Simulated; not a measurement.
GeSiH6ClF at 2 levels of theory: results, times and hardware

GeSiH6ClF has 10 atoms, and is taken here as neutral and with spin multiplicity 1. A geometry optimisation at the PBE0-D4/def2-SVP level (112 basis functions) finished in 18 s, on 4 threads of an Arm Neoverse V1.

Neighbour distances at the start include: Ge–Cl 2.19 Å, Ge–Si 2.33 Å, Ge–H 1.53 Å, Si–H 1.49 to 1.51 Å. No bond of normal length joins GeSiH5Cl and HF, which come within 1.73 Å. Geometry optimisation, run with an electronic-structure code. Settings: def2-SVP (112 functions). PBE0-D4 took 18 s on 4 threads of an Arm Neoverse V1. Result: energy −2928.96946 hartree, dipole 2.82 D.

Neighbour distances at the start include: Ge–Cl 2.21 Å, Ge–Si 2.33 Å, Ge–H 1.55 Å, Si–H 1.50 to 1.52 Å. No bond of normal length joins GeSiH5Cl and HF, which come within 1.73 Å. Geometry optimisation, run with an electronic-structure code. Settings: def2-SVP (112 functions). PBE took 15 s on 2 threads of an Arm Neoverse V2. Result: energy −2928.82993 hartree, dipole 2.47 D.

The PBE0-D4 run was launched with:
    dft run input.yaml --threads 4 --pin off --max-ram 5120MiB --backend cpu --events-out ev --progress --plain --runs-dir out

Times are wall-clock times, each measured once on a shared host, where other jobs can slow it. The program was a development build of December 2026, and later builds may differ in speed. Unless noted, its times include a search for a lower state from other starts. Results belong to these settings; their convergence is not shown here.
